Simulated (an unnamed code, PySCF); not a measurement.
# How long does CCSD(T) take for C4H6GeS2?

C4H6GeS2 (SMILES [SH][GeH2][c]1cccs1) has 13 atoms, and is taken here as neutral and with spin multiplicity 1. A run at the CCSD(T)/def2-SVP level (154 basis functions) took 44 s in the unnamed code, on 4 threads of an Arm Neoverse V1. Every run below took under a minute.

Neighbour distances include: Ge–S 2.23 Å, Ge–C 1.93 Å, C–S 1.71 to 1.73 Å, C–C 1.37 to 1.42 Å. Single points, run with the unnamed code. Each run used 4 threads of an Arm Neoverse V1.

| Method | Basis | Energy (hartree) | Correlation energy (hartree) | HOMO–LUMO gap (eV) | Dipole (D) | Wall time | Notes |
| --- | --- | --- | --- | --- | --- | --- | --- |
| PBE0 | def2-SVPD (220 functions) | −3028.10817 | – | 6.13 | 1.59 | 8.7 s | also forces |
| MP2 | def2-TZVPP (340 functions) | −3026.73039 | −1.24631 | – | – | 15 s | 23 frozen orbitals |
| CCSD(T) | def2-SVP (154 functions) | −3025.87887 | −1.10854 | – | – | 44 s | 23 frozen orbitals |

No ratio to PBE0/def2-SVPD is drawn for MP2/def2-TZVPP or CCSD(T)/def2-SVP, since the runs differ in settings.

Another geometry was used too. Neighbour distances include: Ge–S 2.21 Å, Ge–C 1.94 Å, C–S 1.72 to 1.73 Å, C–C 1.36 to 1.41 Å. TDDFT calculations with polarisability, run with PySCF 2.14.0 (with in-house routines). Settings: density fitting. Each one ran with 1 thread of an AMD EPYC 9R45 (Zen 5).

| Method | Basis | Lowest singlet excitation (eV) | HOMO–LUMO gap (eV) | Notes |
| --- | --- | --- | --- | --- |
| LDA | 6-31G (101 functions) | 4.38 | 4.22 | 3 singlets and 5 triplets |
| PBE0 | def2-SVPD (220 functions) | 5.24 | 6.09 | 6 singlets and 2 triplets; also fields on a grid |

Another geometry was used too. Neighbour distances include: Ge–S 2.21 Å, Ge–C 1.94 Å, C–S 1.71 to 1.73 Å, C–C 1.36 to 1.41 Å. Single point, run with the unnamed code. Settings: def2-SVP (154 functions); no search from other starts. r²SCAN-D4 took 2.8 s on 4 threads of an Arm Neoverse V1. Result: energy −3028.66429 hartree.

The CCSD(T)/def2-SVP run was launched with `dft run input.yaml --threads 4 --pin off --max-ram 7830MiB --events-out events.jsonl --progress --plain --runs-dir runs`.

Times are wall-clock times, each measured once on a host shared with other jobs, which makes it rough. The times of the unnamed code are those of a development build of December 2026. Unless noted, its times include a search for a lower state from other starts. The results hold for the settings shown, and need not be converged.
